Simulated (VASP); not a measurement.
# How long does r²SCAN take for Mo16H2S?

The system is a slab of composition Mo16H2S. A run at the r²SCAN level (19 atoms, 5×6×1 k mesh) took 2.6 h in VASP, with 1 MPI rank on an AMD EPYC (Zen 5).

Cell: 19 atoms, edges of 6.300, 5.456 and 23.182 Å, angles of 90°, 90° and 54.7°. Single points with forces and stress, computed with VASP 6.6.1. Settings: a 5×6×1 k mesh; no spin polarisation.

| Method | Basis | Gap (eV) | Largest force (eV/Å) | Wall time | Hardware |
| --- | --- | --- | --- | --- | --- |
| PBE-D3(BJ) | PAW (H, Mo_sv, S), 400 eV | none | 0.673 | 53 min | 1 MPI rank, Intel Xeon |
| PBEsol | PAW (H, Mo_sv, S), 400 eV | none | 0.805 | 60 min | 1 MPI rank, Intel Xeon |
| r²SCAN | PAW (H, Mo_sv, S), 440 eV | none | 0.815 | 2.6 h | 1 MPI rank, AMD EPYC (Zen 5) |

No ratio to PBE-D3(BJ) is drawn for r²SCAN, since the runs differ in hardware and settings. The forces show that the atoms are well away from equilibrium. The time of r²SCAN includes a first step with PBE, which took 49 min.

Each step of the r²SCAN run was launched with `mpirun -np 1 vasp_std > vasp.out`.

Times are wall-clock times, each measured once on a shared host, where other jobs can slow it. The results hold for the settings shown, and need not be converged.
